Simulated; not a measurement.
The cost of calculations on C2H7OSi

C2H7OSi (SMILES [CH2][SiH2]OC) has 11 atoms, and is taken here as neutral and with spin multiplicity 2. A run at the CCSD(T)/def2-TZVPP level (233 basis functions) needed 3.3 min, on 4 threads of an Intel Xeon 6985P-C. Every run below took under five minutes.

Neighbour distances include: Si–O 1.64 Å, Si–C 1.83 Å, C–O 1.41 Å, Si–H 1.49 Å. Single points, computed with an electronic-structure code. Each run used 4 threads of an Intel Xeon 6985P-C.

Method     Basis                        Energy (hartree)  Correlation energy (hartree)  Dipole (D)  Wall time  Notes
LDA        def2-TZVPP (233 functions)   −442.69667        –                             –           0.85 s     unrestricted
BLYP-D4    def2-TZVPP (233 functions)   −445.13319        –                             –           1.4 s      unrestricted
B97M-V     def2-TZVPP (233 functions)   −445.08716        –                             –           4.6 s      unrestricted
r²SCAN-D4  def2-TZVPP (233 functions)   −445.07287        –                             0.35        2.5 s      unrestricted; also forces
HF         aug-cc-pVDZ (159 functions)  −443.60536        –                             –           0.50 s     restricted open-shell
BHLYP-D4   def2-TZVPP (233 functions)   −445.10976        –                             –           2.3 s      unrestricted
HSE06-D4   def2-TZVPP (233 functions)   −444.86761        –                             –           2.1 s      unrestricted
PBE0-D4    def2-TZVPP (233 functions)   −444.88336        –                             –           1.9 s      unrestricted
B2PLYP     def2-TZVPP (233 functions)   −444.93562        –                             –           2.9 s      8 frozen orbitals; unrestricted
MP2        def2-QZVPP (451 functions)   −444.42291        −0.72710                      –           12 s       8 frozen orbitals; unrestricted
RPA@PBE    def2-TZVPP (233 functions)   −444.79621        −1.16776                      –           2.7 s      8 frozen orbitals; unrestricted
CCSD(T)    def2-TZVPP (233 functions)   −444.42971        −0.75089                      –           3.3 min    8 frozen orbitals; unrestricted

No ratio to LDA/def2-TZVPP is drawn for the higher levels, because of different settings or searches for a lower state.

The CCSD(T)/def2-TZVPP run was launched with:
    dft run in.yaml --threads 4 --pin off --events-out ev --progress --plain --max-ram 10444MiB

Times are wall-clock times, each measured once on a shared host, where other jobs can slow it. The program was a development build of December 2026, and later builds may differ in speed. Unless noted, its times include a search for a lower state from other starts. Results belong to these settings; their convergence is not shown here.
